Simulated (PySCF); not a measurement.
How long does CCSD(T) take for C2H14N4OTi?

C2H14N4OTi has 22 atoms, and is taken here as neutral and with spin multiplicity 1. A run at the CCSD(T)/def2-SVP level (199 basis functions) needed 15 min in PySCF, on 4 threads of an Intel Xeon 6975P-C (Granite Rapids).

Neighbour distances include: Ti–O 2.56 Å, Ti–N 1.87 to 1.96 Å, Ti–C 2.87 Å, C–N 1.44 Å. Single points, run with PySCF 2.14.0. Settings: density fitting. Each run used 4 threads of an Intel Xeon 6975P-C (Granite Rapids).

Method     Basis                       Energy (hartree)  Correlation energy (hartree)  HOMO–LUMO gap (eV)  Dipole (D)  Wall time  Notes
PBE-D4     def2-TZVPP (477 functions)  −1227.98237       –                             3.32                1.41        48 s
SVWN5      def2-TZVPP (477 functions)  −1223.52180       –                             3.26                1.52        38 s
r²SCAN-D4  def2-TZVPP (477 functions)  −1228.40909       –                             3.64                1.42        91 s
B3LYP-D4   def2-TZVPP (477 functions)  −1228.69486       –                             5.08                1.42        38 s
PBE0-D4    def2-TZVPP (477 functions)  −1228.00343       –                             5.56                1.40        38 s
ωB97M-V    def2-TZVPP (477 functions)  −1228.39627       –                             9.63                1.35        2.9 min
B2PLYP     def2-TZVPP (477 functions)  −1228.16630       –                             –                   –           45 s       12 frozen orbitals
MP2        def2-TZVPP (477 functions)  −1227.14432       −1.94643                      –                   –           17 s       12 frozen orbitals
CCSD(T)    def2-SVP (199 functions)    −1226.27799       −1.64770                      –                   –           15 min     12 frozen orbitals

With matching settings and hardware, ωB97M-V/def2-TZVPP took about 3.7 times as long as PBE-D4/def2-TZVPP, B2PLYP/def2-TZVPP about as long and MP2/def2-TZVPP about 0.34 times. A ratio under one can come from fewer iterations or a quieter host. No ratio to PBE-D4/def2-TZVPP is drawn for CCSD(T)/def2-SVP, since the runs differ in settings.

The CCSD(T)/def2-SVP run was launched with:
    python input.py

Times are wall-clock times, each measured once on a host shared with other jobs, which makes it rough. Results belong to these settings; their convergence is not shown here.
